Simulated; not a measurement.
# MgZrN2: results and run times by method

The system is a crystal of composition MgZrN2. A run at the G₀W₀@PBE level (4 atoms, 6×6×6 k mesh) needed 9.8 min, on 2 threads of an AMD EPYC 9R45 (Zen 5).

Cell: 4 atoms, space group R-3m, edges of 5.453 Å, angles of 34.3°, 11.47 Å³ per atom. Single points, computed with an electronic-structure code. Settings: plane waves to 420 eV with PAW; no spin polarisation.

| Method | k mesh | Gap (eV) | Pressure (GPa) | Largest force (eV/Å) | Wall time | Hardware | Notes |
| --- | --- | --- | --- | --- | --- | --- | --- |
| PBEsol | 6×6×6 | 0.99 | −2.8 | 0.157 | 0.89 s | 4 threads, Intel Xeon Platinum 8375C (Ice Lake) | also forces and stress |
| HSE06 | 4×4×4 | 2.04 | −2.2 | 0.219 | 13 s | 4 threads, Intel Xeon Platinum 8375C (Ice Lake) | also forces and stress |
| G₀W₀@HSE06 | 6×6×6 | 2.16 | – | – | 4.5 min | 2 threads, AMD EPYC 9R45 (Zen 5) | 172 empty bands; screening to 140 eV; contour deformation |
| G₀W₀@LDA | 6×6×6 | 1.81 | – | – | 2.7 min | 2 threads, AMD EPYC 9R45 (Zen 5) | 172 empty bands; screening to 140 eV; contour deformation |
| G₀W₀@PBE | 6×6×6 | 1.85 | – | – | 9.8 min | 2 threads, AMD EPYC 9R45 (Zen 5) | 316 empty bands; screening to 210 eV; contour deformation |

No ratio to PBEsol is drawn for the higher levels, since the runs differ in hardware or settings. The 2.16 eV of G₀W₀@HSE06 is a quasiparticle gap; its starting point has 2.04 eV.

The G₀W₀@PBE run was launched with `dft run input.yaml --threads 2 --pin off --max-ram 3686MiB --backend cpu --events-out ev --progress --plain --runs-dir out`.

Times are wall-clock times, each measured once on a host shared with other jobs, which makes it rough. The times of the program are those of a development build of December 2026. Gaps are read on the k mesh, which can miss the band edges. The results hold for the settings shown, and need not be converged.
